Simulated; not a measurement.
# How long does CCSD(T) take for Si3H4?

Si3H4 (SMILES [Si]1[SiH2][SiH2]1) has 7 atoms, and is taken here as neutral and with spin multiplicity 3, which need not be its ground state. A run at the CCSD(T)/def2-TZVP level (135 basis functions) finished in 23 s, on 2 threads of an Arm Neoverse V1. Every run below took under a minute.

Neighbour distances: Si–Si 2.30 to 2.45 Å, Si–H 1.48 Å. Single points, computed with an electronic-structure code. Settings: unrestricted. Each one ran with 2 threads of an Arm Neoverse V1.
- r²SCAN-D4 (def2-SVP, 74 functions; no search from other starts): 2.1 s; energy −870.42222 hartree
- HF (STO-3G, 31 functions): 0.14 s; energy −858.98811 hartree

No ratio is drawn from the two times, since the runs differ in settings.

Another geometry was used too. Neighbour distances: Si–Si 2.29 to 2.42 Å, Si–H 1.49 Å. Single point, run with an electronic-structure code. Settings: def2-TZVP (135 functions); unrestricted. CCSD(T) (15 frozen orbitals) took 23 s on 2 threads of an Arm Neoverse V1. Result: energy −869.43808 hartree, correlation energy −0.38379 hartree.

Another geometry was used too. Neighbour distances: Si–Si 2.24 to 2.54 Å, Si–H 1.49 Å. Single point, run with an electronic-structure code. Settings: def2-TZVPD (165 functions); unrestricted. PBE0 took 9.0 s on 2 threads of an Arm Neoverse V1. Result: energy −870.39175 hartree.

The CCSD(T)/def2-TZVP run was launched with `dft run input.yaml --threads 2 --pin off --max-ram 4350MiB --events-out events.jsonl --progress --plain --runs-dir runs`.

Times are wall-clock times, each measured once on a host shared with other jobs, which makes it rough. The program was a development build of December 2026, and later builds may differ in speed. Unless noted, its times include a search for a lower state from other starts. Results belong to these settings; their convergence is not shown here.
